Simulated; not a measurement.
# K2Se at 10 levels of theory: results, times and hardware

K2Se has 3 atoms, and is taken here with a charge of −1 and with spin multiplicity 4, which need not be its ground state. A run at the CCSD(T)/def2-TZVPPD level (129 basis functions) took 17 s, on 4 threads of an Arm Neoverse V1, building on an earlier run.

Neighbour distances: K–Se 3.23 Å. Single points, run with an electronic-structure code. Settings: unrestricted; no search from other starts; started from an earlier run. Hardware for each run: 4 threads of an Arm Neoverse V1.

| Method | Basis | Energy (hartree) | Correlation energy (hartree) | Wall time | Notes |
| --- | --- | --- | --- | --- | --- |
| BLYP-D4 | def2-TZVPD (129 functions) | −3601.48324 | – | 7.0 s |  |
| PBE-D4 | def2-TZVPD (129 functions) | −3600.65550 | – | 6.5 s |  |
| r²SCAN-D4 | def2-TZVPD (129 functions) | −3601.36584 | – | 17 s |  |
| r²SCAN0-D4 | def2-TZVPD (129 functions) | −3601.36531 | – | 21 s |  |
| ωB97M-V | def2-TZVPD (129 functions) | −3601.25635 | – | 34 s |  |
| ωB97X-V | def2-TZVPD (129 functions) | −3601.05944 | – | 30 s |  |
| B2PLYP | def2-TZVPD (129 functions) | −3600.77411 | – | 9.5 s | 19 frozen orbitals |
| MP2 | def2-TZVPD (129 functions) | −3598.80528 | −0.56716 | 2.7 s | 19 frozen orbitals |
| RPA@PBE | def2-TZVPD (129 functions) | −3599.11152 | −0.90064 | 4.4 s | 19 frozen orbitals |
| CCSD(T) | def2-TZVPPD (129 functions) | −3598.85118 | −0.61307 | 17 s | 19 frozen orbitals |

No ratio to PBE-D4/def2-TZVPD is drawn for the higher levels, because of different settings or a start from an earlier run. The highest filled level lies above zero in at least one run, where the extra charge is then held only by the finite basis.

The CCSD(T)/def2-TZVPPD run was launched with `dft run in.yaml --threads 4 --pin off --events-out ev --progress --plain --max-ram 3916MiB`.

Times are wall-clock times, each measured once on a host shared with other jobs, which makes it rough. The program was a development build of December 2026, and later builds may differ in speed. Results belong to these settings; their convergence is not shown here.
